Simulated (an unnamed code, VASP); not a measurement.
LaCuS2: results and run times by method

The system is a crystal of composition LaCuS2. A run at the G₀W₀@PBE level (4 atoms, 4×4×4 k mesh) finished in 31 min in VASP, with 1 MPI rank on an Intel Xeon.

Cell: 4 atoms, space group R-3m, edges of 6.182 Å, angles of 39°, 21.08 Å³ per atom. Single points, computed with VASP 6.6.1. Settings: a 4×4×4 k mesh; no spin polarisation.

Method       Basis                             Gap (eV)  Pressure (GPa)  Largest force (eV/Å)  Wall time  Hardware                      Notes
PBE          PAW (Cu, La, S), 600 eV           1.46      0.2             0.023                 1.9 min    1 MPI rank, Intel Xeon        also forces, stress and fields on a grid
r²SCAN       PAW (Cu, La, S), 660 eV           1.67      −0.1            0.010                 8.3 min    1 MPI rank, Intel Xeon        also forces and stress
HSE06        PAW (Cu, La, S), 520 eV           2.37      0.1             0.177                 2.0 h      1 MPI rank, Intel Xeon        also forces and stress
G₀W₀@PBE     PAW (Cu_GW, La_GW, S_GW), 500 eV  1.96      –               –                     31 min     1 MPI rank, Intel Xeon        129 bands; screening to 100 eV; PRECFOCK = Fast
G₀W₀@PBEsol  PAW (Cu_GW, La_GW, S_GW), 500 eV  2.05      –               –                     26 min     1 MPI rank, AMD EPYC (Zen 5)  129 bands; screening to 60 eV; PRECFOCK = Fast

No ratio to PBE is drawn for the higher levels, since the runs differ in hardware or settings. The 1.96 eV of G₀W₀@PBE is a quasiparticle gap; its starting point has 1.46 eV. The times of r²SCAN and HSE06 include a first step with PBE, which took 2.3 min and 70 s. Of the 26 min for G₀W₀@PBEsol, the GW step itself took 18 min.

The cell is the same as above. Single points with forces and stress, run with the unnamed code. Settings: no spin polarisation.

Method  Basis        k mesh  Gap (eV)  Pressure (GPa)  Largest force (eV/Å)  Notes
PBE     PAW, 420 eV  8×8×8   1.46      0.2             0.002                 also bands on a path
r²SCAN  PAW, 500 eV  6×6×6   1.73      0.0             0.000
HSE06   PAW, 420 eV  4×4×4   2.37      0.4             0.174

No ratio to PBE is drawn for r²SCAN or HSE06, since the runs differ in hardware or settings.

Starting cell: 8 atoms, space group R-3m, edges of 11.958 Å, angles of 20.1°, 22.08 Å³ per atom. Relaxation of cell and atoms, run with the unnamed code. Settings: plane waves to 500 eV with PAW; a 6×6×6 k mesh; no spin polarisation; r²SCAN+rVV10. Result: relaxed volume 22.60 Å³/atom, no gap.

Each step of the G₀W₀@PBE run was launched with:
    mpirun -np 1 vasp_std > vasp.out

Each time is the wall time of a single run on a shared host, where other jobs can slow it. Gaps are read on the k mesh, which can miss the band edges. The results hold for the settings shown, and need not be converged.
